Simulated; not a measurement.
# Timings for Cs2Pb2Br3Cl3: PBEsol and HSE06

The system is a periodic cell of composition Cs2Pb2Br3Cl3. A run at the HSE06 level (40 atoms, 1×1×1 k mesh) took 43 s, on one NVIDIA H100 GPU and 2 threads of an AMD EPYC 7R13 (Zen 3).

Cell: 40 atoms, space group P1, edges of 11.386 Å, angles of 90°, 36.90 Å³ per atom. Single point with forces, populations and analysis of states, run with an electronic-structure code. Settings: plane waves to 420 eV with PAW; a 1×1×1 k mesh; no spin polarisation. HSE06 took 43 s on one NVIDIA H100 GPU and 2 threads of an AMD EPYC 7R13 (Zen 3). Result: gap 2.84 eV, largest force 0.346 eV/Å.

Starting cell: 40 atoms, space group P1, edges of 11.499 Å, angles of 90°, 38.01 Å³ per atom. Relaxation of the atoms and part of the cell, computed with an electronic-structure code. Further output: populations. Settings: plane waves to 420 eV with PAW; a 1×1×1 shifted k mesh; no spin polarisation; symmetry off. PBEsol took 80 s on one NVIDIA H100 GPU and 2 threads of an AMD EPYC 7R13 (Zen 3). Result: relaxed volume 36.90 Å³/atom, gap 3.20 eV.

The HSE06 run was launched with `dft run in.yaml --threads 2 --pin off --max-ram 20900MiB --runs-dir r --events-out ev --progress --plain --backend cuda --devices 0, --max-vram 18GiB`.

Each time is the wall time of a single run on a shared host, where other jobs can slow it. Other jobs may have used the GPU too. The program was a development build of December 2026, and later builds may differ in speed. Gaps are read on the k mesh, which can miss the band edges. Results belong to these settings; their convergence is not shown here.
